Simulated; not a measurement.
# C5H2MnN5O: results and run times by method

C5H2MnN5O has 14 atoms, and is taken here as neutral and with spin multiplicity 3, which need not be its ground state. A run at the PBE0-D4/def2-TZVP level (398 basis functions) took 13 s, on one NVIDIA H100 GPU and 2 threads of an AMD EPYC 7R13 (Zen 3), building on an earlier run.

Neighbour distances include: Mn–O 2.04 Å, Mn–N 2.01 Å, Mn–C 1.87 to 2.04 Å, C–N 1.18 to 1.23 Å. Single points, run with an electronic-structure code. Settings: def2-TZVP (398 functions); unrestricted; no search from other starts; started from an earlier run. Each run used one NVIDIA H100 GPU and 2 threads of an AMD EPYC 7R13 (Zen 3).

| Method | Energy (hartree) | Wall time |
| --- | --- | --- |
| PBE-D4 | −1691.02135 | 10 s |
| PBE0-D4 | −1690.95212 | 13 s |

No ratio is drawn from the two times, because of a start from an earlier run. ⟨S²⟩ of the unrestricted determinant reaches 2.15, against 2.00 for a pure spin state.

The PBE0-D4 run was launched with `dft run in.yaml --threads 2 --pin off --events-out ev --progress --plain --max-ram 32768MiB --backend cuda --devices 0, --max-vram 18GiB`.

Times are wall-clock times, each measured once on a host shared with other jobs, which makes it rough. Other jobs may have used the GPU too. The times of the program are those of a development build of December 2026. Results belong to these settings; their convergence is not shown here.
